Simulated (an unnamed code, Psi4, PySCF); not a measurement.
GaNH4 at 19 levels of theory: results, times and hardware

GaNH4 has 6 atoms, and is taken here as neutral and with spin multiplicity 1. A run at the CCSDTQ/cc-pVDZ level (61 basis functions) needed 25 s in the unnamed code, on one NVIDIA H100 GPU and 2 threads of an AMD EPYC 7R13 (Zen 3).

Neighbour distances: Ga–N 1.81 Å, Ga–H 1.56 Å, N–H 1.01 Å. Single points, run with the unnamed code.

Method    Basis                    Energy (hartree)  Correlation energy (hartree)  HOMO–LUMO gap (eV)  Dipole (D)  Wall time  Hardware                                            Notes
BLYP      cc-pVTZ (129 functions)  −1982.11917       –                             –                   –           3.6 s      1 × NVIDIA H100 + 2 threads, AMD EPYC 7R13 (Zen 3)
PBE       cc-pVTZ (129 functions)  −1981.70581       –                             4.57                –           6.5 s      1 × NVIDIA H100 + 2 threads, AMD EPYC 7R13 (Zen 3)
r²SCAN    cc-pVDZ (61 functions)   −1981.93270       –                             –                   –           1.6 s      1 thread, AMD EPYC 7R13 (Zen 3)
HF        cc-pVTZ (129 functions)  −1980.09246       –                             –                   –           2.0 s      1 thread, AMD EPYC 7R13 (Zen 3)                     unrestricted
B3LYP     cc-pVTZ (129 functions)  −1982.13168       –                             –                   –           4.5 s      1 × NVIDIA H100 + 2 threads, AMD EPYC 7R13 (Zen 3)
PBE0      cc-pVTZ (129 functions)  −1981.75252       –                             6.65                1.04        2.6 s      1 × NVIDIA H100 + 2 threads, AMD EPYC 7R13 (Zen 3)  also forces
ωB97M-V   cc-pVDZ (61 functions)   −1981.84034       –                             10.74               –           4.1 s      1 thread, AMD EPYC 7R13 (Zen 3)
B2PLYP    cc-pVTZ (129 functions)  −1981.61367       –                             –                   –           4.8 s      1 × NVIDIA H100 + 2 threads, AMD EPYC 7R13 (Zen 3)  15 frozen orbitals
RPA@PBE   cc-pVTZ (129 functions)  −1980.59113       −0.53602                      –                   –           5.5 s      1 × NVIDIA H100 + 2 threads, AMD EPYC 7R13 (Zen 3)  15 frozen orbitals
CCSD(T)   cc-pVTZ (129 functions)  −1980.43270       −0.34021                      –                   –           29 s       1 thread, AMD EPYC 7R13 (Zen 3)                     15 frozen orbitals; also forces
BCCD(T)   cc-pVTZ (129 functions)  −1980.43275       −0.34026                      –                   –           5.5 s      1 × NVIDIA H100 + 2 threads, AMD EPYC 7R13 (Zen 3)  15 frozen orbitals
CCSDT(Q)  cc-pVTZ (129 functions)  −1980.43372       −0.34123                      –                   –           22 s       1 × NVIDIA H100 + 2 threads, AMD EPYC 7R13 (Zen 3)  15 frozen orbitals
CCSDTQ    cc-pVDZ (61 functions)   −1980.27960       −0.28237                      –                   –           25 s       1 × NVIDIA H100 + 2 threads, AMD EPYC 7R13 (Zen 3)  15 frozen orbitals

At the same numerical settings on the same kind of machine, ωB97M-V/cc-pVDZ took about 2.5 times as long as r²SCAN/cc-pVDZ. No ratio to r²SCAN/cc-pVDZ is drawn for the other higher levels, since the runs differ in hardware or settings. CCSDT(Q)/cc-pVTZ lies 1.02 millihartree below CCSD(T)/cc-pVTZ. A busy host probably lengthened several of these runs.

Another geometry was used too. Neighbour distances: Ga–N 1.80 Å, Ga–H 1.55 Å, N–H 1.01 Å. Single points, computed with Psi4 1.11.

Method      Basis                           Energy (hartree)  Correlation energy (hartree)  HOMO–LUMO gap (eV)  Dipole (D)  Hardware                                             Notes
PBE0        aug-cc-pVDZ (95 functions)      −1981.66749       –                             6.66                1.04        1 thread, Intel Xeon 6975P-C (Granite Rapids)
DSD-PBEP86  aug-cc-pVDZ (95 functions)      −1981.00254       –                             –                   –           1 thread, Intel Xeon Platinum 8375C (Ice Lake)       10 frozen orbitals; density fitting for correlation
MP2         jun-cc-pV(D+d)Z (69 functions)  −1980.27399       −0.27260                      –                   –           1 thread, AMD EPYC 7B13 (Zen 3)                      10 frozen orbitals; density fitting for correlation
MP3         aug-cc-pVDZ (95 functions)      −1980.31432       −0.30853                      –                   –           1 thread, Intel Xeon Platinum 8375C (Ice Lake)       10 frozen orbitals
CCSD(T)     aug-cc-pVDZ (95 functions)      −1980.33186       −0.32607                      –                   –           1 thread, Intel Xeon Platinum 8259CL (Cascade Lake)  10 frozen orbitals

No ratio to PBE0/aug-cc-pVDZ is drawn for the higher levels, since the runs differ in hardware and settings.

Neighbour distances: Ga–N 1.81 Å, Ga–H 1.56 Å, N–H 1.01 Å. Single points, computed with PySCF 2.14.0. Settings: def2-TZVPP (135 functions). Hardware for each run: 1 thread of an Arm Neoverse V2.

Method     Energy (hartree)  Correlation energy (hartree)  HOMO–LUMO gap (eV)  Dipole (D)  Notes
PBE-D4     −1981.67718       –                             4.59                1.14
r²SCAN-D4  −1981.99839       –                             5.14                1.08
PBE0-D4    −1981.72176       –                             6.67                0.98
B2PLYP     −1981.63026       –                             –                   –           10 frozen orbitals
CCSD(T)    −1980.54610       −0.48841                      –                   –           10 frozen orbitals

No ratio to PBE-D4 is drawn for the higher levels, since the runs differ in settings.

The CCSDTQ/cc-pVDZ run was launched with:
    dft run in.yaml --threads 2 --pin off --events-out ev --progress --plain --max-ram 24576MiB --backend cuda --devices 0, --max-vram 18GiB

Each time is the wall time of a single run on a host shared with other jobs, which makes it rough. Other jobs may have used the GPU too. The times of the unnamed code are those of a development build of December 2026. Unless noted, its times include a search for a lower state from other starts. Results belong to these settings; their convergence is not shown here.
